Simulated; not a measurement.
# CGaO: results and run times by method

CGaO has 3 atoms, and is taken here with a charge of +1 and with spin multiplicity 1. A run at the CCSD(T)/cc-pVDZ level (55 basis functions) finished in 58 s, on 1 thread of an Arm Neoverse V2.

Neighbour distances: Ga–O 1.65 Å, Ga–C 1.96 Å. Single points, computed with an electronic-structure code. Settings: cc-pVDZ (55 functions); unrestricted. Hardware for each run: 1 thread of an Arm Neoverse V2.

| Method | Energy (hartree) | Correlation energy (hartree) | Wall time | Notes |
| --- | --- | --- | --- | --- |
| LDA | −2033.61804 | – | 7.5 s |  |
| PBE | −2037.14166 | – | 21 s |  |
| r²SCAN | −2037.48387 | – | 39 s |  |
| HF | −2035.44786 | – | 9.0 s |  |
| B3LYP | −2037.59880 | – | 15 s |  |
| PBE0 | −2037.16877 | – | 12 s |  |
| ωB97M-V | −2037.41480 | – | 32 s |  |
| B2PLYP | −2037.03407 | – | 18 s | 16 frozen orbitals |
| MP2 | −2035.70005 | −0.25219 | 14 s | 11 frozen orbitals; also forces |
| RPA@PBE | −2035.87154 | −0.58087 | 26 s | 16 frozen orbitals |
| CCSD(T) | −2035.73165 | −0.28378 | 58 s | 16 frozen orbitals |

No ratio to PBE is drawn for the higher levels, because of different settings or searches for a lower state. ⟨S²⟩ of the unrestricted determinant reaches 1.65, against 0.00 for a pure spin state. The T1 diagnostic reaches 0.060, so coupled cluster is less dependable here than usual.

The CCSD(T) run was launched with `dft run in.yaml --threads 1 --pin off --events-out ev --progress --plain --max-ram 2393MiB`.

Times are wall-clock times, each measured once on a host shared with other jobs, which makes it rough. The times of the program are those of a development build of December 2026. Unless noted, its times include a search for a lower state from other starts. Results belong to these settings; their convergence is not shown here.
